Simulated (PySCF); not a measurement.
# What B97-2 and B3LYP cost for C6H6O3

C6H6O3 (SMILES C#CC(=COC=O)OC) has 15 atoms, and is taken here as neutral and with spin multiplicity 1. A run at the B3LYP/def2-SVP level (156 basis functions) finished in 12 s in PySCF, on 1 thread of an Intel Xeon Platinum 8488C (Sapphire Rapids). Every run below took under a minute.

Neighbour distances: C–O 1.20 to 1.41 Å, C–C 1.20 to 1.42 Å, C–H 1.05 to 1.10 Å. NMR calculation, computed with PySCF 2.14.0 (with in-house routines). Settings: pcSseg-1 (183 functions); density fitting; continuum solvent, benzene. B97-2 took 28 s on 1 thread of an Intel Xeon Platinum 8488C (Sapphire Rapids). Result: mean C shielding 77.2 ppm, mean H shielding 26.67 ppm, HOMO–LUMO gap 5.41 eV.

The geometry is the same as above. Single point, computed with PySCF 2.14.0 (with in-house routines). Settings: def2-SVP (156 functions); density fitting; continuum solvent, benzene. B3LYP took 12 s on 1 thread of an Intel Xeon Platinum 8488C (Sapphire Rapids). Result: energy −457.47383 hartree, HOMO–LUMO gap 5.30 eV, dipole 0.95 D.

Times are wall-clock times, each measured once on a host shared with other jobs, which makes it rough. The results hold for the settings shown, and need not be converged.
